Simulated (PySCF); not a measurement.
# C2H8AlFSi: results and run times by method

C2H8AlFSi has 13 atoms, and is taken here as neutral and with spin multiplicity 1. A run at the PBE0/def2-SVP level (118 basis functions) took 56 s in PySCF, on 1 thread of an Intel Xeon at 2.7 GHz. Every run below took under five minutes.

Neighbour distances include: Al–Si 2.73 Å, Si–F 1.70 Å, Al–F 2.07 Å, Si–C 1.82 Å. Single points with forces, run with PySCF 2.14.0. Hardware for each run: 1 thread of an Intel Xeon at 2.7 GHz.
- BLYP (6-311G**, 154 functions): 90 s; energy −712.83422 hartree, HOMO–LUMO gap 4.41 eV, dipole 2.52 D
- HF (def2-SVP, 118 functions): 17 s; energy −710.43300 hartree, HOMO–LUMO gap 12.55 eV, dipole 2.76 D
- B3LYP (6-31G*, 99 functions; Cartesian functions): 56 s; energy −712.85206 hartree, HOMO–LUMO gap 6.03 eV, dipole 2.49 D
- PBE0 (def2-SVP, 118 functions): 56 s; energy −712.10350 hartree, HOMO–LUMO gap 6.58 eV, dipole 2.54 D

With matching settings and hardware, PBE0/def2-SVP took about 3.3 times as long as HF/def2-SVP. No ratio to HF/def2-SVP is drawn for B3LYP/6-31G*, since the runs differ in settings.

The PBE0/def2-SVP run was launched with `OMP_NUM_THREADS=1 python run.py`.

Times are wall-clock times, each measured once on a host shared with other jobs, which makes it rough. Results belong to these settings; their convergence is not shown here.
